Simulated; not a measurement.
# The cost of calculations on CH2AlGaSn

CH2AlGaSn has 6 atoms, and is taken here with a charge of +1 and with spin multiplicity 2. A run at the CCSD(T)/def2-SVP level (100 basis functions) finished in 78 s, on 2 threads of an Intel Xeon at 2.5 GHz (Skylake/Cascade Lake). Every run below took under five minutes.

Neighbour distances include: Ga–Sn 3.17 Å, Sn–C 2.20 Å, Ga–Al 2.85 Å, Al–C 1.96 Å. Single points, computed with an electronic-structure code. Settings: unrestricted; core potential. Each one ran with 2 threads of an Intel Xeon at 2.5 GHz (Skylake/Cascade Lake).

| Method | Basis | Energy (hartree) | Correlation energy (hartree) | Wall time | Notes |
| --- | --- | --- | --- | --- | --- |
| PBE0 | def2-TZVPD (208 functions) | −2420.24566 | – | 54 s | also forces |
| MP2 | def2-TZVPP (199 functions) | −2418.03662 | −0.69910 | 2.1 min | 19 frozen orbitals |
| CCSD(T) | def2-SVP (100 functions) | −2417.44815 | −0.49611 | 78 s | 19 frozen orbitals |

No ratio to PBE0/def2-TZVPD is drawn for MP2/def2-TZVPP or CCSD(T)/def2-SVP, since the runs differ in settings. ⟨S²⟩ of the unrestricted determinant reaches 1.13, against 0.75 for a pure spin state.

The CCSD(T)/def2-SVP run was launched with `dft run input.yaml --threads 2 --pin off --max-ram 4350MiB --events-out events.jsonl --progress --plain --runs-dir runs`.

Times are wall-clock times, each measured once on a host shared with other jobs, which makes it rough. The program was a development build of December 2026, and later builds may differ in speed. Unless noted, its times include a search for a lower state from other starts. The results hold for the settings shown, and need not be converged.
